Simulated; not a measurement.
# C7H14O at 2 levels of theory: results, times and hardware

C7H14O (SMILES CCCCCCC=O) has 22 atoms, and is taken here as neutral and with spin multiplicity 3, which need not be its ground state. A run at the B3LYP-D4/def2-TZVP level (332 basis functions) needed 30 s, on 4 threads of an AMD EPYC (Zen 3). Every run below took under a minute.

Neighbour distances: C–O 1.20 Å, C–C 1.51 to 1.53 Å, C–H 1.09 to 1.11 Å. Single point with forces, computed with an electronic-structure code. Settings: def2-TZVP (332 functions); unrestricted. B3LYP-D4 took 30 s on 4 threads of an AMD EPYC (Zen 3). Result: energy −350.42702 hartree, dipole 1.66 D.

Another geometry was used too. Neighbour distances: C–O 1.26 Å, C–C 1.57 to 1.61 Å, C–H 1.15 to 1.17 Å. The geometry need not be a minimum. Single point, run with an electronic-structure code. Settings: cc-pVTZ-DK (436 functions); unrestricted. revPBE0 took 14 s on one NVIDIA H100 GPU and 2 threads of an AMD EPYC 7R13 (Zen 3). Result: energy −350.36141 hartree.

The B3LYP-D4/def2-TZVP run was launched with `dft run input.yaml --threads 4 --pin off --max-ram 11264MiB --backend cpu --events-out ev --progress --plain --runs-dir out`.

Each time is the wall time of a single run on a shared host, where other jobs can slow it. Other jobs may have used the GPU too. The times of the program are those of a development build of December 2026. Unless noted, its times include a search for a lower state from other starts. Results belong to these settings; their convergence is not shown here.
